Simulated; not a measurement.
# B2H2O2Cl2F2: results and run times by method

B2H2O2Cl2F2 (SMILES F[B-]1(Cl)[OH+][B-](F)(Cl)[OH+]1) has 10 atoms, and is taken here as neutral and with spin multiplicity 1. A run at the CCSD(T)/def2-TZVPP level (298 basis functions) finished in 7.3 min, on 8 threads of an Arm Neoverse V2. Every run below took under ten minutes.

Neighbour distances: B–Cl 1.78 to 1.81 Å, B–F 1.33 to 1.35 Å, B–O 1.54 to 1.55 Å, O–H 0.96 Å. Single points, run with an electronic-structure code. Settings: def2-TZVPP (298 functions).

| Method | Energy (hartree) | Correlation energy (hartree) | HOMO–LUMO gap (eV) | Dipole (D) | Wall time | Hardware | Notes |
| --- | --- | --- | --- | --- | --- | --- | --- |
| LDA | −1316.12686 | – | 6.67 | – | 1.1 s | 8 threads, Arm Neoverse V2 |  |
| revPBE-D4 | −1321.67679 | – | 6.74 | – | 1.9 s | 8 threads, Arm Neoverse V2 |  |
| B97M-V | −1321.63523 | – | 7.46 | – | 7.0 s | 8 threads, Arm Neoverse V2 |  |
| r²SCAN-D4 | −1321.72742 | – | 7.72 | 1.73 | 4.5 s | 8 threads, Arm Neoverse V2 | also forces |
| HSE06-D4 | −1321.22240 | – | 8.31 | – | 3.4 s | 8 threads, Arm Neoverse V2 |  |
| LC-ωPBE | −1321.47952 | – | 14.12 | – | 2.4 s | 8 threads, Arm Neoverse V2 |  |
| PBE0-D4 | −1321.25588 | – | 9.09 | – | 3.2 s | 8 threads, Arm Neoverse V2 |  |
| B2PLYP | −1321.46088 | – | – | – | 5.5 s | 8 threads, Arm Neoverse V2 | 16 frozen orbitals |
| MP2 | −1320.22067 | −1.55914 | – | – | 8.0 s | 4 threads, Arm Neoverse V2 | 16 frozen orbitals |
| RPA@PBE | −1320.95990 | −2.38998 | – | – | 5.5 s | 8 threads, Arm Neoverse V2 | 16 frozen orbitals |
| CCSD(T) | −1320.31439 | −1.65285 | – | – | 7.3 min | 8 threads, Arm Neoverse V2 | 16 frozen orbitals |

At the same numerical settings on the same kind of machine, B2PLYP took about 4.8 times as long as LDA, RPA@PBE about 4.8 times and CCSD(T) about 380 times. No ratio to LDA is drawn for r²SCAN-D4 or MP2, since the runs differ in hardware or settings. MP2 gives 94 % of the correlation energy of CCSD(T).

The CCSD(T) run was launched with `dft run in.yaml --threads 8 --pin off --events-out ev --progress --plain --max-ram 18278MiB`.

Times are wall-clock times, each measured once on a host shared with other jobs, which makes it rough. The program was a development build of December 2026, and later builds may differ in speed. Unless noted, its times include a search for a lower state from other starts. Results belong to these settings; their convergence is not shown here.
